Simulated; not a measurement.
# What HF and r²SCAN cost for CH2SSi2

CH2SSi2 (SMILES C1=[Si]=[SH]#[Si]1) has 6 atoms, and is taken here as neutral and with spin multiplicity 1. A run at the r²SCAN-D4/def2-SVP level (78 basis functions) needed 1.4 s, on 2 threads of an Arm Neoverse V1. Every run below took under ten seconds.

Neighbour distances: Si–S 2.50 Å, Si–C 1.82 Å, S–H 1.33 Å, C–H 1.09 Å. Single points, computed with an electronic-structure code. Each one ran with 2 threads of an Arm Neoverse V1.
- r²SCAN-D4 (def2-SVP, 78 functions; no search from other starts): 1.4 s; energy −1015.98617 hartree
- HF (STO-3G, 34 functions): 0.14 s; energy −1002.82821 hartree

No ratio is drawn from the two times, since the runs differ in settings.

The r²SCAN-D4/def2-SVP run was launched with `dft run input.yaml --threads 2 --pin off --max-ram 4350MiB --events-out events.jsonl --progress --plain --runs-dir runs`.

Each time is the wall time of a single run on a shared host, where other jobs can slow it. The times of the program are those of a development build of December 2026. Unless noted, its times include a search for a lower state from other starts. The results hold for the settings shown, and need not be converged.
